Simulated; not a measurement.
# C2H5GaGe: results and run times by method

C2H5GaGe has 9 atoms, and is taken here as neutral and with spin multiplicity 1. A run at the r²SCAN-D4/def2-SVP level (117 basis functions) finished in 3.3 s, on 2 threads of an Intel Xeon Platinum 8375C (Ice Lake). Every run below took under ten seconds.

Neighbour distances: Ga–Ge 2.58 Å, Ge–C 1.83 Å, Ga–C 2.13 Å, C–H 1.08 to 1.10 Å. Single points, run with an electronic-structure code. Hardware for each run: 2 threads of an Intel Xeon Platinum 8375C (Ice Lake).

| Method | Basis | Energy (hartree) | HOMO–LUMO gap (eV) | Wall time | Notes |
| --- | --- | --- | --- | --- | --- |
| r²SCAN-D4 | def2-SVP (117 functions) | −4080.38241 | 2.65 | 3.3 s | no search from other starts |
| HF | STO-3G (51 functions) | −4030.18351 | – | 1.4 s |  |

No ratio is drawn from the two times, since the runs differ in settings.

The r²SCAN-D4/def2-SVP run was launched with `dft run input.yaml --threads 2 --pin off --max-ram 4350MiB --events-out events.jsonl --progress --plain --runs-dir runs`.

Times are wall-clock times, each measured once on a host shared with other jobs, which makes it rough. The times of the program are those of a development build of December 2026. Unless noted, its times include a search for a lower state from other starts. The results hold for the settings shown, and need not be converged.
